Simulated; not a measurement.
# Timings for C2HFN: r²SCAN and CCSD(T)

C2HFN (SMILES [CH+]=[N+]=[C-]F) has 5 atoms, and is taken here with a charge of +1 and with spin multiplicity 3, which need not be its ground state. A run at the CCSD(T)/def2-TZVPP level (138 basis functions) took 2.6 min, on 1 thread of an Intel Xeon at 2.5 GHz (Skylake/Cascade Lake). Every run below took under five minutes.

Neighbour distances: C–F 1.26 Å, C–N 1.21 to 1.27 Å, C–H 1.10 Å. Single point, computed with an electronic-structure code. Settings: def2-TZVPP (138 functions); unrestricted. CCSD(T) (4 frozen orbitals) took 2.6 min on 1 thread of an Intel Xeon at 2.5 GHz (Skylake/Cascade Lake). Result: energy −230.57256 hartree, correlation energy −0.70731 hartree.

⟨S²⟩ of the unrestricted determinant reaches 2.31, against 2.00 for a pure spin state.

Another geometry was used too. Neighbour distances: C–F 1.25 Å, C–N 1.17 to 1.30 Å, C–H 1.07 Å. Single point, run with an electronic-structure code. Settings: def2-SVP (61 functions); unrestricted; no search from other starts. r²SCAN-D4 took 3.3 s on 1 thread of an Intel Xeon at 2.5 GHz (Skylake/Cascade Lake). Result: energy −230.62368 hartree.

The CCSD(T)/def2-TZVPP run was launched with `dft run input.yaml --threads 1 --pin off --max-ram 2610MiB --events-out events.jsonl --progress --plain --runs-dir runs`.

Each time is the wall time of a single run on a host shared with other jobs, which makes it rough. The program was a development build of December 2026, and later builds may differ in speed. Unless noted, its times include a search for a lower state from other starts. Results belong to these settings; their convergence is not shown here.
